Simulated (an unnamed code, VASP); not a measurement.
# The cost of calculations on Cd

The system is a crystal of composition Cd. A run at the HSE06-D4 level (1 atom, 5×5×5 k mesh) needed 9.5 s in the unnamed code, on 2 threads of an AMD EPYC (Zen 3).

Cell: 1 atom, space group Im-3m, edges of 3.091 Å, angles of 109.5°, 22.72 Å³ per atom. Single points with forces and stress, run with the unnamed code. Settings: no spin polarisation.
- PBE (all-electron LAPW; 5×5×5 mesh): 1.5 s on 1 thread of an Intel Xeon Platinum 8488C (Sapphire Rapids); no gap, pressure −0.1 GPa
- r²SCAN (plane waves to 500 eV with PAW; 6×6×6 mesh; also DOS): 0.95 s on 2 threads of an Arm Neoverse V2; no gap, pressure −0.8 GPa
- HSE06-D4 (plane waves to 420 eV with PAW; 5×5×5 mesh): 9.5 s on 2 threads of an AMD EPYC (Zen 3); no gap, pressure −3.3 GPa
- PBE0 (plane waves to 420 eV with PAW; 6×6×6 mesh; also DOS and fields on a grid): 9.7 s on 2 threads of an Arm Neoverse V2; no gap, pressure −0.7 GPa

No ratio to PBE is drawn for r²SCAN, HSE06-D4 or PBE0, since the runs differ in hardware and settings.

The starting cell is the same as above. Relaxations of cell and atoms, computed with VASP 6.6.1. Settings: plane waves to 600 eV with PAW (Cd); a 10×10×10 k mesh; no spin polarisation. Hardware for each run: 1 MPI rank on an Intel Xeon Platinum 8488C (Sapphire Rapids).
- PBE: relaxed volume 23.54 Å³/atom, no gap
- r²SCAN: relaxed volume 22.07 Å³/atom, no gap

The cell relaxes to 22.07 Å³ per atom with r²SCAN, against 23.54 with PBE.

The HSE06-D4 run was launched with `dft run input.yaml --threads 2 --pin off --max-ram 5632MiB --backend cpu --events-out ev --progress --plain --runs-dir out`.

Times are wall-clock times, each measured once on a host shared with other jobs, which makes it rough. The unnamed code was a development build of December 2026, and later builds may differ in speed. The 5×5×5 mesh is coarse, and a denser one would cost more. The results hold for the settings shown, and need not be converged.
